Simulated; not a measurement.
# The cost of calculations on C37H20N4ORu

C37H20N4ORu has 63 atoms, and is taken here with a charge of +1 and with spin multiplicity 2. A run at the PBE0-D4/def2-SVP level (719 basis functions) took 31 s, on one NVIDIA H100 GPU and 5 threads of an AMD EPYC 7R13 (Zen 3). Every run below took under a minute.

Neighbour distances include: Ru–N 2.07 Å, Ru–C 1.77 Å, C–O 1.17 Å, C–N 1.38 Å. Single points, computed with an electronic-structure code. Settings: def2-SVP (719 functions); unrestricted; no search from other starts; density fitting; core potential. Hardware for each run: one NVIDIA H100 GPU and 5 threads of an AMD EPYC 7R13 (Zen 3).

| Method | Energy (hartree) | Wall time | Notes |
| --- | --- | --- | --- |
| PBE-D4 | −1808.01393 | 23 s | started from an earlier run |
| r²SCAN-D4 | −1809.05160 | 23 s | started from an earlier run |
| PBE0-D4 | −1808.03011 | 31 s |  |

No ratio to PBE-D4 is drawn for r²SCAN-D4 or PBE0-D4, because of different settings or a start from an earlier run. A busy host probably lengthened the run of PBE-D4.

The PBE0-D4 run was launched with `dft run in.yaml --threads 5 --pin off --events-out ev --progress --plain --max-ram 66560MiB --backend cuda --devices 0, --max-vram 37GiB`.

Times are wall-clock times, each measured once on a shared host, where other jobs can slow it. Other jobs may have used the GPU too. The program was a development build of December 2026, and later builds may differ in speed. Results belong to these settings; their convergence is not shown here.
